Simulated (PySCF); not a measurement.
# What KT3 and PBE0 cost for C7H8OS

C7H8OS (SMILES CSc1ccccc1O) has 17 atoms, and is taken here as neutral and with spin multiplicity 1. An NMR calculation at the PBE0/6-311G** level (218 basis functions) needed 41 s in PySCF, on 1 thread of an AMD EPYC 7B13 (Zen 3). Every run below took under a minute.

Neighbour distances include: C–S 1.79 to 1.82 Å, C–O 1.35 Å, C–C 1.38 to 1.40 Å, O–H 0.97 Å. NMR calculations, computed with PySCF 2.14.0 (with in-house routines). Settings: density fitting.

| Method | Basis | Mean C shielding (ppm) | Mean H shielding (ppm) | HOMO–LUMO gap (eV) | Wall time | Hardware | Notes |
| --- | --- | --- | --- | --- | --- | --- | --- |
| KT3 | pcSseg-1 (200 functions) | 75.4 | 26.56 | 3.99 | 48 s | 1 thread, Intel Xeon Platinum 8488C (Sapphire Rapids) |  |
| PBE0 | 6-311G** (218 functions) | 72.0 | 26.47 | 5.88 | 41 s | 1 thread, AMD EPYC 7B13 (Zen 3) | continuum solvent, water |
| X3LYP | def2-SVP (170 functions) | 80.5 | 26.80 | 5.61 | 26 s | 1 thread, Intel Xeon Platinum 8488C (Sapphire Rapids) | also field gradients |

No ratio to KT3/pcSseg-1 is drawn for PBE0/6-311G** or X3LYP/def2-SVP, since the runs differ in hardware or settings.

Each time is the wall time of a single run on a host shared with other jobs, which makes it rough. The results hold for the settings shown, and need not be converged.
